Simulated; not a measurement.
What LDA and PBE0 cost for C2H2O2

C2H2O2 has 6 atoms, and is taken here as neutral and with spin multiplicity 1. A geometry optimisation at the PBE0-D4/def2-SVP level (66 basis functions) needed 47 s, on 1 thread of an Arm Neoverse V1.

Neighbour distances at the start: C–O 1.31 Å, C–C 1.20 Å, O–H 0.97 Å, C–H 1.09 Å. Geometry optimisation, run with an electronic-structure code. Settings: def2-SVP (66 functions). PBE0-D4 took 47 s on 1 thread of an Arm Neoverse V1. Result: energy −227.37782 hartree, dipole 2.08 D.

Neighbour distances at the start: C–O 1.18 to 1.26 Å, C–C 1.51 Å, O–H 0.99 Å, C–H 1.08 Å. Geometry optimisation, run with an electronic-structure code. Settings: def2-SVP (66 functions); unrestricted. LDA took 20 s on 2 threads of an Arm Neoverse V1. Result: energy −225.78439 hartree, dipole 4.26 D.

The PBE0-D4 run was launched with:
    dft run input.yaml --threads 1 --pin off --max-ram 2048MiB --backend cpu --events-out ev --progress --plain --runs-dir out

Times are wall-clock times, each measured once on a shared host, where other jobs can slow it. The program was a development build of December 2026, and later builds may differ in speed. Unless noted, its times include a search for a lower state from other starts. Results belong to these settings; their convergence is not shown here.
